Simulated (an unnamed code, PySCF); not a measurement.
# The cost of calculations on C6H14S

C6H14S (SMILES CCC(S)C(C)C) has 21 atoms, and is taken here as neutral and with spin multiplicity 1. A run at the CCSD(T)/def2-SVP level (172 basis functions) finished in 49 s in the unnamed code, on 4 threads of an AMD EPYC 7R43 (Zen 3).

Neighbour distances: C–S 1.87 Å, C–C 1.53 to 1.55 Å, S–H 1.36 Å, C–H 1.11 Å. Single points, computed with the unnamed code. Hardware for each run: 4 threads of an AMD EPYC 7R43 (Zen 3).
- MP2 (def2-TZVPP, 424 functions; 11 frozen orbitals): 12 s; energy −634.23175 hartree, correlation energy −1.24750 hartree
- CCSD(T) (def2-SVP, 172 functions; 11 frozen orbitals): 49 s; energy −633.73872 hartree, correlation energy −1.14250 hartree

No ratio is drawn from the two times, since the runs differ in settings.

Another geometry was used too. Neighbour distances: C–S 1.84 Å, C–C 1.52 to 1.54 Å, S–H 1.35 Å, C–H 1.10 to 1.11 Å. TDDFT calculation with polarisability, run with PySCF 2.14.0 (with in-house routines). Settings: def2-SVPD (259 functions); density fitting; continuum solvent, acetonitrile; PBE0 (6 singlets). Result: lowest singlet excitation 5.82 eV, HOMO–LUMO gap 7.42 eV.

Another geometry was used too. Neighbour distances: C–S 1.85 Å, C–C 1.52 to 1.54 Å, S–H 1.33 Å, C–H 1.09 to 1.10 Å. Single point, computed with the unnamed code. Settings: def2-SVP (172 functions); no search from other starts. r²SCAN-D4 took 1.9 s on 4 threads of an AMD EPYC 7R43 (Zen 3). Result: energy −634.79106 hartree.

The CCSD(T)/def2-SVP run was launched with `dft run input.yaml --threads 4 --pin off --max-ram 8700MiB --events-out events.jsonl --progress --plain --runs-dir runs`.

Each time is the wall time of a single run on a host shared with other jobs, which makes it rough. The times of the unnamed code are those of a development build of December 2026. Unless noted, its times include a search for a lower state from other starts. Results belong to these settings; their convergence is not shown here.
